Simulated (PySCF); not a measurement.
# C5H7As: results and run times by method

C5H7As (SMILES [AsH2]C1C=CC=C1) has 13 atoms, and is taken here as neutral and with spin multiplicity 1. An NMR calculation at the PBE0/pcSseg-1 level (161 basis functions) took 13 s in PySCF, on 1 thread of an Intel Xeon 6975P-C (Granite Rapids). Every run below took under a minute.

Neighbour distances: C–As 2.02 Å, C–C 1.35 to 1.48 Å, As–H 1.50 to 1.51 Å, C–H 1.08 to 1.09 Å. NMR calculation, computed with PySCF 2.14.0 (with in-house routines). Settings: pcSseg-1 (161 functions); density fitting; continuum solvent, water. PBE0 took 13 s on 1 thread of an Intel Xeon 6975P-C (Granite Rapids). Result: mean C shielding 63.1 ppm, mean H shielding 26.24 ppm, HOMO–LUMO gap 5.45 eV.

Another geometry was used too. Neighbour distances: C–As 2.03 Å, C–C 1.36 to 1.50 Å, As–H 1.53 Å, C–H 1.09 to 1.10 Å. NMR calculation, run with PySCF 2.14.0 (with in-house routines). Settings: pcSseg-1 (161 functions); density fitting. CAM-B3LYP took 22 s on 1 thread of an Arm Neoverse V1. Result: mean C shielding 55.6 ppm, mean H shielding 26.17 ppm, HOMO–LUMO gap 7.78 eV.

Each time is the wall time of a single run on a shared host, where other jobs can slow it. Results belong to these settings; their convergence is not shown here.
